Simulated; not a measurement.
# Cu4InGa3Se8: results and run times by method

The system is a crystal of composition Cu4InGa3Se8. A run at the HSE06 level (16 atoms, 4×4×4 k mesh) finished in 18 min, on 8 threads of an Intel Xeon Platinum 8259CL (Cascade Lake).

Starting cell: 16 atoms, space group C2, edges of 6.921, 6.921 and 7.971 Å, angles of 90°, 90° and 109.7°, 22.47 Å³ per atom. Relaxations of cell and atoms, run with an electronic-structure code. Settings: a 4×4×4 k mesh; no spin polarisation.

| Method | Basis | Relaxed volume (Å³/atom) | Gap (eV) | Wall time | Hardware |
| --- | --- | --- | --- | --- | --- |
| PBEsol | PAW, 420 eV | 22.06 | none | 5.0 min | 4 threads, Intel Xeon at 2.5 GHz (Skylake/Cascade Lake) |
| r²SCAN | PAW, 500 eV | 22.44 | 0.43 | 4.9 min | 4 threads, Intel Xeon Platinum 8259CL (Cascade Lake) |

No cost ratio is given, since the runs differ in hardware and settings.

Another cell: 16 atoms, space group C2, edges of 6.874, 6.874 and 7.942 Å, angles of 90°, 90° and 109.4°, 22.11 Å³ per atom. Single points with forces, stress and bands on a path, run with an electronic-structure code. Settings: plane waves to 420 eV with PAW; no spin polarisation.

| Method | k mesh | Gap (eV) | Pressure (GPa) | Largest force (eV/Å) | Wall time | Hardware | Notes |
| --- | --- | --- | --- | --- | --- | --- | --- |
| PBEsol | 6×6×6 | none | 0.0 | 0.000 | 10 min | 4 threads, Intel Xeon at 2.5 GHz (Skylake/Cascade Lake) | also DOS and fields on a grid |
| HSE06 | 4×4×4 | 1.18 | 1.8 | 0.473 | 18 min | 8 threads, Intel Xeon Platinum 8259CL (Cascade Lake) |  |

No cost ratio is given, since the runs differ in hardware and settings.

The HSE06 run was launched with `dft run input.yaml --threads 8 --pin off --max-ram 20480MiB --backend cpu --events-out ev --progress --plain --runs-dir out`.

Times are wall-clock times, each measured once on a shared host, where other jobs can slow it. The program was a development build of December 2026, and later builds may differ in speed. Gaps are read on the k mesh, which can miss the band edges. The results hold for the settings shown, and need not be converged.
